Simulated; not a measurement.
# CH3Cl3MoO2 at 2 levels of theory: results, times and hardware

CH3Cl3MoO2 has 10 atoms, and is taken here with a charge of −1 and with spin multiplicity 2. A run at the CAM-B3LYP/def2-SVPD level (205 basis functions) finished in 22 s, on 2 threads of an AMD EPYC 7R13 (Zen 3). Every run below took under a minute.

Neighbour distances: Mo–Cl 2.29 to 2.30 Å, Mo–O 1.64 to 1.83 Å, C–O 1.40 Å, C–H 1.09 to 1.10 Å. Single points, computed with an electronic-structure code. Settings: core potential. Each run used 2 threads of an AMD EPYC 7R13 (Zen 3).
- revPBE (def2-SVP, 142 functions; restricted open-shell): 8.5 s; energy −1638.61658 hartree
- CAM-B3LYP (def2-SVPD, 205 functions; unrestricted; also forces): 22 s; energy −1638.83228 hartree

No cost ratio is given, since the runs differ in settings.

The CAM-B3LYP/def2-SVPD run was launched with `dft run in.yaml --threads 2 --pin off --events-out ev --progress --plain --max-ram 31744MiB --backend cpu`.

Times are wall-clock times, each measured once on a host shared with other jobs, which makes it rough. The times of the program are those of a development build of December 2026. Unless noted, its times include a search for a lower state from other starts. The results hold for the settings shown, and need not be converged.
